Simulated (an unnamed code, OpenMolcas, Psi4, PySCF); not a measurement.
# C2H3Al: results and run times by method

C2H3Al (SMILES C#[C][AlH2]) has 6 atoms, and is taken here as neutral and with spin multiplicity 3, which need not be its ground state. A run at the CCSD(T)/def2-TZVP level (117 basis functions) finished in 97 s in the unnamed code, on 1 thread of an Arm Neoverse V2.

Neighbour distances: Al–C 1.91 Å, C–C 1.21 Å, Al–H 1.58 Å, C–H 1.07 Å. Single points, run with the unnamed code. Settings: def2-TZVP (117 functions); unrestricted. Hardware for each run: 1 thread of an Arm Neoverse V2.

| Method | Energy (hartree) | Correlation energy (hartree) | Wall time | Notes |
| --- | --- | --- | --- | --- |
| PBE | −320.00417 | – | 26 s |  |
| SVWN5 | −318.45809 | – | 11 s |  |
| r²SCAN | −320.17010 | – | 70 s |  |
| HF | −319.23230 | – | 16 s |  |
| PBE0 | −320.02111 | – | 68 s |  |
| r²SCAN0 | −320.15158 | – | 83 s |  |
| ωB97M-V | −320.17585 | – | 4.0 min |  |
| B2PLYP | −320.04122 | – | 44 s | 7 frozen orbitals |
| MP2 | −319.55006 | −0.31776 | 16 s | 7 frozen orbitals |
| RPA@PBE | −319.81570 | −0.67431 | 37 s | 7 frozen orbitals |
| CCSD(T) | −319.60774 | −0.37545 | 97 s | 7 frozen orbitals |

No ratio to PBE is drawn for the higher levels, because of different settings or searches for a lower state. MP2 gives 85 % of the correlation energy of CCSD(T).

The geometry is the same as above. Single points, run with Psi4 1.11. Settings: def2-TZVP (117 functions); unrestricted.

| Method | Energy (hartree) | Correlation energy (hartree) | Dipole (D) | Hardware | Notes |
| --- | --- | --- | --- | --- | --- |
| PBE | −320.00417 | – | 1.60 | 1 thread, AMD EPYC 7R43 (Zen 3) | also forces |
| TPSS | −320.28909 | – | 1.99 | 1 thread, AMD EPYC 7R43 (Zen 3) | also forces |
| HF | −319.21752 | – | 4.31 | 1 thread, Intel Xeon 6975P-C (Granite Rapids) | also forces |
| TPSSh | −320.26757 | – | 2.23 | 1 thread, AMD EPYC 7R43 (Zen 3) | also forces |
| B2PLYP | −320.03380 | – | – | 1 thread, AMD EPYC 7R43 (Zen 3) | 7 frozen orbitals; density fitting for correlation |
| MP2 | −319.53814 | −0.32062 | – | 1 thread, Intel Xeon 6975P-C (Granite Rapids) | 7 frozen orbitals |
| MP3 | −319.57425 | −0.35674 | – | 1 thread, Intel Xeon 6975P-C (Granite Rapids) | 7 frozen orbitals |
| CCSD | −319.58227 | −0.36475 | – | 1 thread, AMD EPYC 7R43 (Zen 3) | 7 frozen orbitals |

MP2 gives 88 % of the correlation energy of CCSD. The T1 diagnostic reaches 0.055, so coupled cluster is less dependable here than usual.

The geometry is the same as above. Single points, computed with OpenMolcas 26.06. Settings: def2-TZVP (117 functions); unrestricted. Hardware for each run: 1 thread of an Arm Neoverse V1.

| Method | Energy (hartree) | Dipole (D) |
| --- | --- | --- |
| PBE | −320.00417 | 1.60 |
| r²SCAN | −320.17010 | 2.02 |
| HF | −319.21752 | 4.31 |
| PBE0 | −320.01956 | 2.28 |

The geometry is the same as above. Single points, computed with PySCF 2.14.0. Settings: def2-TZVP (117 functions); unrestricted. Hardware for each run: 1 thread of an Arm Neoverse V2.

| Method | Energy (hartree) | Dipole (D) |
| --- | --- | --- |
| PBE | −320.00417 | 1.60 |
| r²SCAN | −320.17010 | 2.02 |
| B3LYP | −320.26931 | 2.17 |

The CCSD(T) run was launched with `dft run in.yaml --threads 1 --pin off --max-ram 3480MiB --events-out events.jsonl --progress --plain --runs-dir runs`.

Each time is the wall time of a single run on a shared host, where other jobs can slow it. The times of the unnamed code are those of a development build of December 2026. Unless noted, its times include a search for a lower state from other starts. The results hold for the settings shown, and need not be converged.
